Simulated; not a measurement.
# What BLYP and CCSD(T) cost for C2H4O2S

C2H4O2S (SMILES CSC(=O)O) has 9 atoms, and is taken here as neutral and with spin multiplicity 1. A run at the CCSD(T)/def2-TZVPP level (222 basis functions) finished in 3.3 min, on 2 threads of an Arm Neoverse V1. Every run below took under five minutes.

Neighbour distances: C–S 1.75 to 1.80 Å, C–O 1.20 to 1.34 Å, O–H 0.97 Å, C–H 1.09 Å. Single points, computed with an electronic-structure code. Each run used 2 threads of an Arm Neoverse V1.

| Method | Basis | Energy (hartree) | Correlation energy (hartree) | HOMO–LUMO gap (eV) | Dipole (D) | Wall time | Notes |
| --- | --- | --- | --- | --- | --- | --- | --- |
| BLYP-D4 | def2-TZVPP (222 functions) | −627.34897 | – | 5.25 | – | 2.9 s |  |
| revPBE-D4 | def2-TZVPP (222 functions) | −627.27372 | – | 5.32 | – | 3.0 s |  |
| B97M-V | def2-TZVPP (222 functions) | −627.24384 | – | 6.01 | – | 14 s |  |
| r²SCAN-D4 | def2-TZVPP (222 functions) | −627.24749 | – | 5.78 | 3.24 | 7.0 s | also forces |
| HSE06-D4 | def2-TZVPP (222 functions) | −626.98527 | – | 6.79 | – | 4.8 s |  |
| PBE0-D4 | def2-TZVPP (222 functions) | −627.00389 | – | 7.58 | – | 4.9 s |  |
| ωB97X-V | def2-TZVPP (222 functions) | −627.25371 | – | 12.18 | – | 13 s |  |
| PBE-QIDH | def2-TZVPP (222 functions) | −626.87661 | – | – | – | 9.5 s | 9 frozen orbitals |
| MP2 | def2-QZVPP (418 functions) | −626.51483 | −1.04705 | – | – | 39 s | 9 frozen orbitals |
| RPA@PBE | def2-TZVPP (222 functions) | −626.91409 | −1.53267 | – | – | 7.5 s | 9 frozen orbitals |
| CCSD(T) | def2-TZVPP (222 functions) | −626.48759 | −1.04145 | – | – | 3.3 min | 9 frozen orbitals |

On like hardware and at like settings, PBE-QIDH/def2-TZVPP took about 3.3 times as long as BLYP-D4/def2-TZVPP, RPA@PBE/def2-TZVPP about 2.6 times and CCSD(T)/def2-TZVPP about 69 times. No ratio to BLYP-D4/def2-TZVPP is drawn for r²SCAN-D4/def2-TZVPP or MP2/def2-QZVPP, since the runs differ in settings.

The CCSD(T)/def2-TZVPP run was launched with `dft run in.yaml --threads 2 --pin off --events-out ev --progress --plain --max-ram 4352MiB`.

Times are wall-clock times, each measured once on a host shared with other jobs, which makes it rough. The program was a development build of December 2026, and later builds may differ in speed. Unless noted, its times include a search for a lower state from other starts. The results hold for the settings shown, and need not be converged.
